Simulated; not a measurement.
# What PBE and CCSD(T) cost for C2H6O2Si

C2H6O2Si (SMILES [SiH3]OC1CO1) has 11 atoms, and is taken here as neutral and with spin multiplicity 1. A run at the CCSD(T)/def2-TZVPP level (250 basis functions) finished in 2.4 min, on 4 threads of an Arm Neoverse V1. Every run below took under five minutes.

Neighbour distances include: Si–O 1.66 Å, C–O 1.37 to 1.44 Å, C–C 1.46 Å, Si–H 1.48 to 1.49 Å. Single points, computed with an electronic-structure code. Hardware for each run: 4 threads of an Arm Neoverse V1.

| Method | Basis | Energy (hartree) | Correlation energy (hartree) | HOMO–LUMO gap (eV) | Dipole (D) | Wall time | Notes |
| --- | --- | --- | --- | --- | --- | --- | --- |
| PBE-D4 | def2-TZVPP (250 functions) | −519.44013 | – | 6.08 | 1.24 | 2.5 s | also forces |
| r²SCAN-D4 | def2-TZVPP (250 functions) | −519.70333 | – | 6.83 | 1.30 | 4.4 s | also forces |
| B3LYP-D4 | def2-TZVPP (250 functions) | −519.88650 | – | 8.00 | 1.34 | 4.3 s | also forces |
| PBE0-D4 | def2-TZVPP (250 functions) | −519.47648 | – | 8.43 | – | 2.7 s |  |
| ωB97X-V | def2-TZVPP (250 functions) | −519.73356 | – | 12.87 | – | 7.5 s |  |
| B2PLYP | def2-TZVPP (250 functions) | −519.55873 | – | – | – | 5.0 s | 9 frozen orbitals |
| MP2 | def2-QZVPP (478 functions) | −518.99075 | −0.99170 | – | – | 22 s | 9 frozen orbitals |
| CCSD(T) | def2-TZVPP (250 functions) | −518.97456 | −0.99552 | – | – | 2.4 min | 9 frozen orbitals |

At the same numerical settings on the same kind of machine, r²SCAN-D4/def2-TZVPP took about 1.8 times as long as PBE-D4/def2-TZVPP, and B3LYP-D4/def2-TZVPP about 1.8 times. No ratio to PBE-D4/def2-TZVPP is drawn for the other higher levels, since the runs differ in settings.

The CCSD(T)/def2-TZVPP run was launched with `dft run in.yaml --threads 4 --pin off --events-out ev --progress --plain --max-ram 10444MiB`.

Each time is the wall time of a single run on a shared host, where other jobs can slow it. The program was a development build of December 2026, and later builds may differ in speed. Unless noted, its times include a search for a lower state from other starts. The results hold for the settings shown, and need not be converged.
